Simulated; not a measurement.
# Timings for C2H3AuOSe: LDA, CCSD(T) and more

C2H3AuOSe has 8 atoms, and is taken here as neutral and with spin multiplicity 1. A run at the CCSD(T)/def2-SVP level (121 basis functions) took 48 s, on 2 threads of an Arm Neoverse V1, building on an earlier run.

Neighbour distances include: Au–Se 2.40 Å, Au–C 1.94 Å, C–Se 1.98 Å, C–O 1.15 Å. Single points, computed with an electronic-structure code. Settings: no search from other starts; core potential; started from an earlier run. Each one ran with 2 threads of an Arm Neoverse V1.

| Method | Basis | Energy (hartree) | Correlation energy (hartree) | HOMO–LUMO gap (eV) | Dipole (D) | Wall time | Notes |
| --- | --- | --- | --- | --- | --- | --- | --- |
| LDA | def2-TZVP (199 functions) | −2685.78951 | – | 1.95 | – | 2.2 s |  |
| BLYP-D4 | def2-TZVP (199 functions) | −2690.65260 | – | 1.96 | – | 4.1 s |  |
| B97M-V | def2-TZVP (199 functions) | −2690.17285 | – | 2.32 | – | 18 s |  |
| r²SCAN-D4 | def2-TZVP (199 functions) | −2690.62264 | – | 2.30 | 2.22 | 9.0 s | also forces |
| HSE06-D4 | def2-TZVP (199 functions) | −2690.18586 | – | 2.95 | – | 6.5 s |  |
| PBE0-D4 | def2-TZVP (199 functions) | −2690.19076 | – | 3.69 | – | 6.5 s |  |
| ωB97M-V | def2-TZVP (199 functions) | −2690.37113 | – | 7.54 | – | 22 s |  |
| PBE-QIDH | def2-TZVP (199 functions) | −2689.65544 | – | – | – | 12 s | 12 frozen orbitals |
| MP2 | def2-TZVP (199 functions) | −2688.35993 | −1.27249 | – | – | 4.9 s | 12 frozen orbitals |
| RPA@PBE | def2-TZVP (199 functions) | −2688.82932 | −1.82558 | – | – | 10 s | 12 frozen orbitals |
| CCSD(T) | def2-SVP (121 functions) | −2687.68237 | −1.08740 | – | – | 48 s | 12 frozen orbitals |

No ratio to LDA/def2-TZVP is drawn for the higher levels, because of different settings or a start from an earlier run.

The CCSD(T)/def2-SVP run was launched with `dft run in.yaml --threads 2 --pin off --events-out ev --progress --plain --max-ram 4352MiB`.

Each time is the wall time of a single run on a shared host, where other jobs can slow it. The program was a development build of December 2026, and later builds may differ in speed. Results belong to these settings; their convergence is not shown here.
